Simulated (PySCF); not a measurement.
# The cost of calculations on C5H9ClSi2

C5H9ClSi2 (SMILES [SiH3]C#C[SiH](Cl)C1CC1) has 17 atoms, and is taken here as neutral and with spin multiplicity 1. An NMR calculation at the PBE0/pcSseg-1 level (202 basis functions) needed 25 s in PySCF, on 1 thread of an Arm Neoverse V2. Every run below took under a minute.

Neighbour distances include: Si–Cl 2.07 Å, Si–C 1.83 to 1.85 Å, C–C 1.22 to 1.51 Å, Si–H 1.49 Å. NMR calculations, run with PySCF 2.14.0 (with in-house routines). Settings: pcSseg-1 (202 functions); density fitting. Each one ran with 1 thread of an Arm Neoverse V2.
- B97-2: 23 s; mean C shielding 137.0 ppm, mean H shielding 29.28 ppm, HOMO–LUMO gap 6.93 eV
- PBE0 (also field gradients): 25 s; mean C shielding 136.3 ppm, mean H shielding 29.13 ppm, HOMO–LUMO gap 7.20 eV

No ratio is drawn from the two times, since the runs differ in settings.

Times are wall-clock times, each measured once on a host shared with other jobs, which makes it rough. The results hold for the settings shown, and need not be converged.
